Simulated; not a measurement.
# What PBE and RPA@PBE cost for Li2Cl3

Li2Cl3 has 5 atoms, and is taken here with a charge of −1 and with spin multiplicity 5, which need not be its ground state. A run at the RPA@PBE/def2-TZVPD level (172 basis functions) took 2.5 s, on 4 threads of an AMD EPYC 9R45 (Zen 5), building on an earlier run. Every run below took under ten seconds.

Neighbour distances: Li–Cl 2.22 Å. No bond of normal length joins Li2Cl, Cl and Cl, which come within 5.50 Å. Single points, computed with an electronic-structure code. Settings: def2-TZVPD (172 functions); unrestricted; no search from other starts; started from an earlier run. Hardware for each run: 4 threads of an AMD EPYC 9R45 (Zen 5).

| Method | Energy (hartree) | Correlation energy (hartree) | Wall time | Notes |
| --- | --- | --- | --- | --- |
| LDA | −1390.89305 | – | 4.2 s |  |
| PBE-D4 | −1395.05038 | – | 2.0 s |  |
| r²SCAN-D4 | −1395.55360 | – | 6.0 s |  |
| PBE0-D4 | −1395.16623 | – | 2.6 s |  |
| ωB97X-V | −1395.43459 | – | 8.0 s |  |
| B2PLYP | −1395.25697 | – | 2.7 s | 15 frozen orbitals |
| RPA@PBE | −1394.54002 | −1.15808 | 2.5 s | 15 frozen orbitals |

No ratio to PBE-D4 is drawn for the higher levels, because of a start from an earlier run. The highest filled level lies above zero in at least one run, where the extra charge is then held only by the finite basis.

The RPA@PBE run was launched with `dft run in.yaml --threads 4 --pin off --events-out ev --progress --plain --max-ram 3916MiB`.

Times are wall-clock times, each measured once on a shared host, where other jobs can slow it. The program was a development build of December 2026, and later builds may differ in speed. Results belong to these settings; their convergence is not shown here.
